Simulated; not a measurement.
Si2NH5F3 at 2 levels of theory: results, times and hardware

Si2NH5F3 (SMILES [NH3+][SiH](F)[SiH](F)F) has 11 atoms, and is taken here with a charge of +1 and with spin multiplicity 1. A run at the r²SCAN-D4/def2-SVP level (117 basis functions) needed 2.4 s, on 2 threads of an Arm Neoverse V1. Every run below took under ten seconds.

Neighbour distances include: Si–Si 2.33 Å, Si–F 1.58 to 1.60 Å, Si–N 1.95 Å, Si–H 1.44 to 1.45 Å. Single points, computed with an electronic-structure code. Each one ran with 2 threads of an Arm Neoverse V1.

Method     Basis                     Energy (hartree)  Wall time  Notes
r²SCAN-D4  def2-SVP (117 functions)  −935.53444        2.4 s      no search from other starts
HF         STO-3G (43 functions)     −921.91082        0.22 s

No cost ratio is given, since the runs differ in settings.

The r²SCAN-D4/def2-SVP run was launched with:
    dft run input.yaml --threads 2 --pin off --max-ram 4350MiB --events-out events.jsonl --progress --plain --runs-dir runs

Times are wall-clock times, each measured once on a shared host, where other jobs can slow it. The times of the program are those of a development build of December 2026. Unless noted, its times include a search for a lower state from other starts. Results belong to these settings; their convergence is not shown here.
